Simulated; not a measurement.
# Ga2P3: results and run times by method

Ga2P3 has 5 atoms, and is taken here as neutral and with spin multiplicity 2. A run at the CCSD(T)/def2-SVP level (118 basis functions) needed 55 s, on 4 threads of an Arm Neoverse N1, building on an earlier run.

Neighbour distances: Ga–P 2.49 to 2.84 Å, P–P 2.09 to 2.19 Å. Single points, run with an electronic-structure code. Settings: unrestricted; no search from other starts; started from an earlier run. Each one ran with 4 threads of an Arm Neoverse N1.

| Method | Basis | Energy (hartree) | Correlation energy (hartree) | Dipole (D) | Wall time | Notes |
| --- | --- | --- | --- | --- | --- | --- |
| PBE-D4 | def2-TZVP (207 functions) | −4872.81855 | – | 1.59 | 8.0 s | also forces |
| r²SCAN-D4 | def2-TZVP (207 functions) | −4873.74172 | – | – | 25 s |  |
| BHLYP-D4 | def2-TZVP (207 functions) | −4873.77790 | – | – | 28 s |  |
| HSE06-D4 | def2-TZVP (207 functions) | −4872.93629 | – | – | 20 s |  |
| PBE0-D4 | def2-TZVP (207 functions) | −4872.95614 | – | – | 29 s |  |
| CCSD(T) | def2-SVP (118 functions) | −4868.67666 | −0.77825 | – | 55 s | 33 frozen orbitals |

No ratio to PBE-D4/def2-TZVP is drawn for the higher levels, since the runs differ in settings. ⟨S²⟩ of the unrestricted determinant reaches 1.29, against 0.75 for a pure spin state.

The CCSD(T)/def2-SVP run was launched with `dft run in.yaml --threads 4 --pin off --events-out ev --progress --plain --max-ram 4787MiB`.

Times are wall-clock times, each measured once on a shared host, where other jobs can slow it. The program was a development build of December 2026, and later builds may differ in speed. The results hold for the settings shown, and need not be converged.
